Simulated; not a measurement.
# What PBE and HSE06 cost for LiSi23O48

The system is a supercell of composition LiSi23O48 with a charge of −3 per cell. A run at the HSE06 level (72 atoms, 1×1×1 shifted k mesh) took 5.6 min, on 7 threads of an Arm Neoverse V2. Every run below took under ten minutes.

Cell: 72 atoms, edges of 9.902, 9.902 and 10.886 Å, angles of 90°, 90° and 120°, 12.84 Å³ per atom. Single points with forces, populations and analysis of states, computed with an electronic-structure code. Settings: a 1×1×1 shifted k mesh; no spin polarisation; symmetry off.
- PBE (plane waves to 420 eV with PAW): 3.8 s on one NVIDIA H100 GPU and 4 threads of an AMD EPYC 7R13 (Zen 3); gap 4.56 eV, largest force 0.123 eV/Å
- r²SCAN (plane waves to 500 eV with PAW): 7.6 s on one NVIDIA H100 GPU and 4 threads of an AMD EPYC 7R13 (Zen 3); gap 5.13 eV, largest force 0.436 eV/Å
- HSE06 (plane waves to 420 eV with PAW): 5.6 min on 7 threads of an Arm Neoverse V2; gap 6.25 eV, largest force 0.643 eV/Å

No ratio to PBE is drawn for r²SCAN or HSE06, since the runs differ in hardware or settings. The gap is 1.69 eV wider with HSE06 than with PBE.

Starting cell: 72 atoms, edges of 9.902, 9.902 and 10.886 Å, angles of 90°, 90° and 120°, 12.84 Å³ per atom. Its atoms' positions may differ from those above. Relaxation of the atoms, run with an electronic-structure code. Further output: populations and analysis of states. Settings: plane waves to 420 eV with PAW; a 1×1×1 shifted k mesh; no spin polarisation; symmetry off. HSE06 took 46 s on one NVIDIA GB300 GPU and 8 threads of an Arm Neoverse V2. Result: gap 6.28 eV.

The HSE06 (single point) run was launched with `dft run in.yaml --threads 7 --pin off --max-ram 13300MiB --runs-dir r --events-out ev --progress --plain`.

Each time is the wall time of a single run on a shared host, where other jobs can slow it. Other jobs may have used the GPU too. The times of the program are those of a development build of December 2026. Gaps lie between the cell's highest filled and lowest empty level on the k mesh. The 1×1×1 mesh is coarse, and a denser one would cost more. The results hold for the settings shown, and need not be converged.
